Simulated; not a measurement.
Timings for Ga4N4: PBE, MP2 and more

Ga4N4 has 8 atoms, and is taken here as neutral and with spin multiplicity 1. A run at the MP2/def2-TZVP level (316 basis functions) needed 59 s, on 4 threads of an Arm Neoverse V1, building on an earlier run. Every run below took under a minute.

Neighbour distances: Ga–Ga 2.98 Å, Ga–N 1.72 to 2.35 Å, N–N 1.15 Å. No bond of normal length joins Ga3N2 and GaN2, which come within 2.42 Å. Single points, run with an electronic-structure code. Settings: def2-TZVP (316 functions); no search from other starts; started from an earlier run. Each run used 4 threads of an Arm Neoverse V1.

Method        Energy (hartree)  Correlation energy (hartree)  HOMO–LUMO gap (eV)  Dipole (D)  Wall time  Notes
PBE-D4        −7917.09640       –                             0.32                10.02       8.0 s      also forces
r²SCAN-D4     −7918.30407       –                             0.36                –           14 s
CAM-B3LYP-D4  −7918.82781       –                             2.83                –           22 s
PBE0-D4       −7917.19500       –                             1.19                –           19 s
PBE-QIDH      −7915.77933       –                             –                   –           25 s       40 frozen orbitals
MP2           −7912.43684       −1.67785                      –                   –           59 s       40 frozen orbitals

No ratio to PBE-D4 is drawn for the higher levels, since the runs differ in settings.

The MP2 run was launched with:
    dft run in.yaml --threads 4 --pin off --events-out ev --progress --plain --max-ram 4787MiB

Each time is the wall time of a single run on a shared host, where other jobs can slow it. The times of the program are those of a development build of December 2026. Results belong to these settings; their convergence is not shown here.
